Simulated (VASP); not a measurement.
# Timings for LiMg2: LDA, r²SCAN and more

The system is a crystal of composition LiMg2. A run at the r²SCAN level (6 atoms, 9×9×2 k mesh) finished in 6.9 min in VASP, with 1 MPI rank on an AMD EPYC (Zen 5). Every run below took under ten minutes.

Starting cell: 6 atoms, space group P6_3/mmc, edges of 3.159, 3.159 and 14.971 Å, angles of 90°, 90° and 120°, 21.56 Å³ per atom. Relaxations of cell and atoms, computed with VASP 6.6.1. Settings: plane waves to 750 eV with PAW (Li_sv, Mg); a 9×9×2 k mesh; no spin polarisation. Hardware for each run: 1 MPI rank on an AMD EPYC (Zen 5).

| Method | Relaxed volume (Å³/atom) | Gap (eV) | Wall time |
| --- | --- | --- | --- |
| LDA | 20.22 | none | 2.9 min |
| PBEsol | 21.39 | none | 2.9 min |

No ratio is drawn from the two times, because of possibly different numbers of steps.

Another cell: 6 atoms, space group P6_3/mmc, edges of 3.129, 3.129 and 15.274 Å, angles of 90°, 90° and 120°, 21.59 Å³ per atom. Single point with forces, stress and fields on a grid, run with VASP 6.6.1. Settings: plane waves to 830 eV with PAW (Li_sv, Mg); a 9×9×2 k mesh; no spin polarisation. r²SCAN took 6.9 min with 1 MPI rank on an AMD EPYC (Zen 5). Result: no gap, pressure −0.2 GPa.

The time of r²SCAN includes a first step with PBE, which took 68 s.

Each step of the r²SCAN run was launched with `mpirun -np 1 vasp_std > vasp.out`.

Each time is the wall time of a single run on a host shared with other jobs, which makes it rough. Results belong to these settings; their convergence is not shown here.
